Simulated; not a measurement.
Timings for Be2PtAs2: PBEsol and r²SCAN

The system is a crystal of composition Be2PtAs2. A relaxation of cell and atoms at the r²SCAN+rVV10 level (5 atoms, 10×10×10 k mesh) finished in 4.8 min, on 2 threads of an Intel Xeon at 2.5 GHz (Skylake/Cascade Lake). Every run below took under five minutes.

Starting cell: 5 atoms, space group Immm, edges of 5.328 Å, angles of 150.6°, 89° and 98.4°, 14.33 Å³ per atom. Relaxation of cell and atoms, run with an electronic-structure code. Settings: plane waves to 500 eV with PAW; a 10×10×10 k mesh; no spin polarisation. r²SCAN+rVV10 took 4.8 min on 2 threads of an Intel Xeon at 2.5 GHz (Skylake/Cascade Lake). Result: relaxed volume 14.40 Å³/atom, no gap.

Starting cell: 5 atoms, space group Immm, edges of 5.226 Å, angles of 145.7°, 108.5° and 81.7°, 14.87 Å³ per atom. Relaxation of cell and atoms, run with an electronic-structure code. Settings: plane waves to 420 eV with PAW; an 8×8×8 k mesh; no spin polarisation. PBEsol took 3.5 min on 2 threads of an Intel Xeon at 2.5 GHz (Skylake/Cascade Lake). Result: relaxed volume 14.33 Å³/atom, no gap.

The r²SCAN+rVV10 run was launched with:
    dft run input.yaml --threads 2 --pin off --max-ram 2211MiB --backend cpu --events-out ev --progress --plain --runs-dir out

Each time is the wall time of a single run on a shared host, where other jobs can slow it. The program was a development build of December 2026, and later builds may differ in speed. Results belong to these settings; their convergence is not shown here.
